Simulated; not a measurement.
# How long does CCSDT(Q) take for WHO?

WHO has 3 atoms, and is taken here with a charge of +1 and with spin multiplicity 5, which need not be its ground state. A run at the CCSDT(Q)/def2-TZVPP level (101 basis functions) finished in 37 s, on one NVIDIA H100 GPU and 2 threads of an AMD EPYC 7R13 (Zen 3). Every run below took under a minute.

Neighbour distances: W–O 1.79 Å, O–H 0.97 Å. Single points, computed with an electronic-structure code. Settings: unrestricted; core potential.

| Method | Basis | Energy (hartree) | Correlation energy (hartree) | Wall time | Hardware | Notes |
| --- | --- | --- | --- | --- | --- | --- |
| PBE | def2-TZVPP (101 functions) | −142.55035 | – | 5.5 s | 1 × NVIDIA H100 + 2 threads, AMD EPYC 7R13 (Zen 3) |  |
| r²SCAN | def2-TZVPP (101 functions) | −142.59977 | – | 9.0 s | 1 × NVIDIA H100 + 2 threads, AMD EPYC 7R13 (Zen 3) | also forces |
| HF | def2-TZVPP (101 functions) | −141.61998 | – | 5.5 s | 1 thread, AMD EPYC 7R13 (Zen 3) |  |
| B3LYP | def2-TZVPP (101 functions) | −142.61045 | – | 1.7 s | 1 × NVIDIA H100 + 2 threads, AMD EPYC 7R13 (Zen 3) |  |
| ωB97M-V | def2-TZVPP (101 functions) | −142.47614 | – | 4.3 s | 1 × NVIDIA H100 + 2 threads, AMD EPYC 7R13 (Zen 3) | also forces |
| ωB97X-V | def2-TZVPP (101 functions) | −142.51398 | – | 3.1 s | 1 × NVIDIA H100 + 2 threads, AMD EPYC 7R13 (Zen 3) |  |
| B2PLYP | def2-TZVPP (101 functions) | −142.34885 | – | 2.1 s | 1 × NVIDIA H100 + 2 threads, AMD EPYC 7R13 (Zen 3) | 5 frozen orbitals |
| MP2 | def2-SVP (51 functions) | −141.89298 | −0.38484 | 0.33 s | 1 thread, Arm Neoverse V2 | 1 frozen orbital; no search from other starts |
| RPA@PBE | def2-TZVPP (101 functions) | −142.14413 | −0.56066 | 4.0 s | 1 × NVIDIA H100 + 2 threads, AMD EPYC 7R13 (Zen 3) | 5 frozen orbitals |
| CCSD(T) | def2-TZVPP (101 functions) | −141.97415 | −0.35417 | 24 s | 1 × NVIDIA H100 + 2 threads, AMD EPYC 7R13 (Zen 3) | 5 frozen orbitals |
| CCSD(T) | def2-QZVPP (168 functions) | −142.00203 | −0.37692 | 17 s | 1 × NVIDIA H100 + 2 threads, AMD EPYC 7R13 (Zen 3) | 5 frozen orbitals |
| CCSDT(Q) | def2-TZVPP (101 functions) | −141.97555 | −0.35557 | 37 s | 1 × NVIDIA H100 + 2 threads, AMD EPYC 7R13 (Zen 3) | 5 frozen orbitals |

No ratio to PBE/def2-TZVPP is drawn for the higher levels, because of different hardware or settings or searches for a lower state. CCSDT(Q)/def2-TZVPP lies 1.40 millihartree below CCSD(T)/def2-TZVPP. A busy host probably lengthened the run of CCSD(T)/def2-TZVPP.

The CCSDT(Q)/def2-TZVPP run was launched with `dft run in.yaml --threads 2 --pin off --events-out ev --progress --plain --max-ram 23808MiB --backend cuda --devices 0, --max-vram 18GiB`.

Times are wall-clock times, each measured once on a shared host, where other jobs can slow it. Other jobs may have used the GPU too. The times of the program are those of a development build of December 2026. Unless noted, its times include a search for a lower state from other starts. Results belong to these settings; their convergence is not shown here.
